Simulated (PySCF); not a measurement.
The cost of calculations on MgNH4O

MgNH4O (SMILES [NH3+][Mg][OH]) has 7 atoms, and is taken here with a charge of +1 and with spin multiplicity 1. An NMR calculation at the PBE0/pcSseg-1 level (70 basis functions) took 8.3 s in PySCF, on 1 thread of an Arm Neoverse N1. Every run below took under ten seconds.

Neighbour distances: Mg–O 1.71 Å, Mg–N 2.11 Å, O–H 0.96 Å, N–H 1.02 to 1.03 Å. TDDFT calculation with polarisability, computed with PySCF 2.14.0 (with in-house routines). Settings: def2-SVP (66 functions); density fitting. ωB97X-D (3 singlets and 4 triplets; Tamm–Dancoff) took 4.0 s on 1 thread of an Arm Neoverse N1. Result: lowest singlet excitation 4.32 eV, HOMO–LUMO gap 8.96 eV.

The geometry is the same as above. NMR calculation with field gradients and fields on a grid, computed with PySCF 2.14.0 (with in-house routines). Settings: pcSseg-1 (70 functions); density fitting. PBE0 took 8.3 s on 1 thread of an Arm Neoverse N1. Result: mean H shielding 29.22 ppm, HOMO–LUMO gap 4.95 eV.

Times are wall-clock times, each measured once on a shared host, where other jobs can slow it. The results hold for the settings shown, and need not be converged.
